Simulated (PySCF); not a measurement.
The cost of calculations on C5H7NO

C5H7NO (SMILES CCOC=CC#N) has 14 atoms, and is taken here as neutral and with spin multiplicity 1. An NMR calculation at the PBE0/6-311G** level (168 basis functions) took 13 s in PySCF, on 1 thread of an Arm Neoverse V2. Every run below took under a minute.

Neighbour distances: C–O 1.34 to 1.42 Å, C–N 1.15 Å, C–C 1.34 to 1.52 Å, C–H 1.08 to 1.10 Å. NMR calculations, run with PySCF 2.14.0 (with in-house routines). Settings: density fitting.

Method  Basis                      Mean C shielding (ppm)  Mean H shielding (ppm)  HOMO–LUMO gap (eV)  Wall time  Hardware                   Notes
LDA     def2-SVPD (199 functions)  106.4                   27.87                   4.04                25 s       1 thread, Arm Neoverse V1
PW91    pcSseg-1 (154 functions)   90.6                    28.25                   4.13                26 s       1 thread, Arm Neoverse V1  also field gradients and a triplet excitation
PBE0    6-311G** (168 functions)   98.6                    28.42                   6.23                13 s       1 thread, Arm Neoverse V2  continuum solvent, dimethylsulfoxide

No ratio to LDA/def2-SVPD is drawn for PBE0/6-311G**, since the runs differ in hardware and settings.

Times are wall-clock times, each measured once on a host shared with other jobs, which makes it rough. The results hold for the settings shown, and need not be converged.
